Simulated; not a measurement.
The cost of calculations on ZnBNHSe

ZnBNHSe has 5 atoms, and is taken here with a charge of +1 and with spin multiplicity 3, which need not be its ground state. A run at the r²SCAN-D4/def2-SVP level (96 basis functions) took 3.0 s, on 2 threads of an Intel Xeon at 2.7 GHz.

Neighbour distances: N–Se 1.89 Å, Zn–B 2.04 Å, B–N 1.34 Å, N–H 1.02 Å. Single points, run with an electronic-structure code. Settings: unrestricted. Each run used 2 threads of an Intel Xeon at 2.7 GHz.

Method     Basis                    Energy (hartree)  Wall time  Notes
r²SCAN-D4  def2-SVP (96 functions)  −4260.12891       3.0 s      no search from other starts
HF         STO-3G (47 functions)    −4209.50074       53 s

No ratio is drawn from the two times, since the runs differ in settings. ⟨S²⟩ of the unrestricted determinant reaches 3.71, against 2.00 for a pure spin state.

The r²SCAN-D4/def2-SVP run was launched with:
    dft run input.yaml --threads 2 --pin off --max-ram 4350MiB --events-out events.jsonl --progress --plain --runs-dir runs

Each time is the wall time of a single run on a shared host, where other jobs can slow it. The program was a development build of December 2026, and later builds may differ in speed. Unless noted, its times include a search for a lower state from other starts. The results hold for the settings shown, and need not be converged.
